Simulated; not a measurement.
# What PBE and r²SCAN cost for Ru2Si

The system is a crystal of composition Ru2Si. A run at the r²SCAN level (3 atoms, 18×18×18 k mesh) needed 38 s, on 1 thread of an Intel Xeon Platinum 8375C (Ice Lake).

Cell: 3 atoms, space group I4/mmm, edges of 5.156 Å, angles of 147.5°, 147.5° and 46.6°, 13.12 Å³ per atom. Single points with forces and stress, run with an electronic-structure code. Settings: an 18×18×18 k mesh; no spin polarisation. Each run used 1 thread of an Intel Xeon Platinum 8375C (Ice Lake).

| Method | Basis | Gap (eV) | Pressure (GPa) | Largest force (eV/Å) | Wall time | Notes |
| --- | --- | --- | --- | --- | --- | --- |
| PBE | PAW, 420 eV | none | 0.0 | 0.005 | 85 s | also bands on a path, DOS, Bader charges, populations and fields on a grid |
| r²SCAN | PAW, 500 eV | none | −6.1 | 0.169 | 38 s |  |

No cost ratio is given, since the runs differ in settings.

The r²SCAN run was launched with `dft run input.yaml --threads 1 --pin off --max-ram 2560MiB --backend cpu --events-out ev --progress --plain --runs-dir out`.

Times are wall-clock times, each measured once on a shared host, where other jobs can slow it. The times of the program are those of a development build of December 2026. The results hold for the settings shown, and need not be converged.
